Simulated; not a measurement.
# C2H4SSi at 6 levels of theory: results, times and hardware

C2H4SSi has 8 atoms, and is taken here as neutral and with spin multiplicity 1. A run at the CCSD(T)/def2-TZVPP level (202 basis functions) needed 48 s, on 2 threads of an Arm Neoverse V2. Every run below took under a minute.

Neighbour distances: C–S 1.62 Å, Si–C 1.70 to 1.85 Å, Si–H 1.48 Å, C–H 1.08 to 1.09 Å. Single points, run with an electronic-structure code. Settings: def2-TZVPP (202 functions). Hardware for each run: 2 threads of an Arm Neoverse V2.

| Method | Energy (hartree) | Correlation energy (hartree) | HOMO–LUMO gap (eV) | Wall time | Notes |
| --- | --- | --- | --- | --- | --- |
| PBE-D4 | −765.85575 | – | – | 2.2 s |  |
| r²SCAN-D4 | −766.17079 | – | – | 3.7 s |  |
| B3LYP-D4 | −766.32643 | – | – | 2.6 s |  |
| PBE0-D4 | −765.91496 | – | 3.31 | 2.6 s |  |
| ωB97M-V | −766.18755 | – | – | 8.0 s |  |
| CCSD(T) | −765.17717 | −0.69111 | – | 48 s | 12 frozen orbitals |

With matching settings and hardware, r²SCAN-D4 took about 1.6 times as long as PBE-D4, ωB97M-V about 3.6 times and CCSD(T) about 21 times.

The CCSD(T) run was launched with `dft run in.yaml --threads 2 --pin off --events-out ev --progress --plain --max-ram 4352MiB`.

Each time is the wall time of a single run on a host shared with other jobs, which makes it rough. The program was a development build of December 2026, and later builds may differ in speed. Unless noted, its times include a search for a lower state from other starts. The results hold for the settings shown, and need not be converged.
